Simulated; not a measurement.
# Cs3GeF7 at 3 levels of theory: results, times and hardware

The system is a periodic cell of composition Cs3GeF7. A run at the PBE0 level (22 atoms, 2×2×4 k mesh) finished in 3.2 min, on 6 threads of an Intel Xeon Platinum 8259CL (Cascade Lake). Every run below took under five minutes.

Starting cell: 22 atoms, space group P4/mbm, edges of 8.402, 8.402 and 6.253 Å, angles of 90°, 20.06 Å³ per atom. Relaxations of cell and atoms, run with an electronic-structure code. Settings: no spin polarisation.
- PBE (plane waves to 420 eV with PAW; 2×2×4 mesh): 3.8 min on 1 thread of an Arm Neoverse V1; relaxed volume 21.03 Å³/atom, gap 4.48 eV
- r²SCAN (plane waves to 500 eV with PAW (an earlier set); 4×4×4 mesh): 2.0 min on 6 threads of an Intel Xeon Platinum 8259CL (Cascade Lake); relaxed volume 19.86 Å³/atom, gap 5.65 eV

No cost ratio is given, since the runs differ in hardware and settings.

Another cell: 22 atoms, space group P4/mbm, edges of 8.355, 8.355 and 6.258 Å, angles of 90°, 19.86 Å³ per atom. Single point with forces, stress, DOS, Bader charges, populations and fields on a grid, run with an electronic-structure code. Settings: plane waves to 420 eV with PAW (an earlier set); a 2×2×4 k mesh; no spin polarisation. PBE0 took 3.2 min on 6 threads of an Intel Xeon Platinum 8259CL (Cascade Lake). Result: gap 7.67 eV, pressure 0.6 GPa, largest force 0.122 eV/Å.

The PBE0 run was launched with `dft run input.yaml --threads 6 --pin off --max-ram 14336MiB --backend cpu --events-out ev --progress --plain --runs-dir out`.

Times are wall-clock times, each measured once on a host shared with other jobs, which makes it rough. The times of the program are those of a development build of December 2026. Gaps are read on the k mesh, which can miss the band edges. The results hold for the settings shown, and need not be converged.
